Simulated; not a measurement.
C6H10Si at 3 levels of theory: results, times and hardware

C6H10Si (SMILES C=CC=C([SiH3])C=C) has 17 atoms, and is taken here as neutral and with spin multiplicity 1. A run at the CCSD(T)/def2-SVP level (152 basis functions) needed 2.5 min, on 2 threads of an AMD EPYC (Zen 3).

Neighbour distances: Si–C 1.90 Å, C–C 1.35 to 1.46 Å, Si–H 1.50 to 1.51 Å, C–H 1.10 to 1.11 Å. Single points, computed with an electronic-structure code. Each run used 2 threads of an AMD EPYC (Zen 3).

Method   Basis                       Energy (hartree)  Correlation energy (hartree)  Wall time  Notes
MP2      def2-TZVPP (368 functions)  −523.08779        −1.09706                      58 s       11 frozen orbitals
CCSD(T)  def2-SVP (152 functions)    −522.65430        −1.01937                      2.5 min    11 frozen orbitals

No ratio is drawn from the two times, since the runs differ in settings.

Another geometry was used too. Neighbour distances: Si–C 1.89 Å, C–C 1.33 to 1.46 Å, Si–H 1.46 to 1.47 Å, C–H 1.08 Å. Single point, computed with an electronic-structure code. Settings: def2-SVP (152 functions); no search from other starts. r²SCAN-D4 took 7.2 s on 2 threads of an AMD EPYC (Zen 3). Result: energy −523.63989 hartree, HOMO–LUMO gap 3.65 eV.

The CCSD(T)/def2-SVP run was launched with:
    dft run input.yaml --threads 2 --pin off --max-ram 5220MiB --events-out events.jsonl --progress --plain --runs-dir runs

Times are wall-clock times, each measured once on a host shared with other jobs, which makes it rough. The program was a development build of December 2026, and later builds may differ in speed. Unless noted, its times include a search for a lower state from other starts. The results hold for the settings shown, and need not be converged.
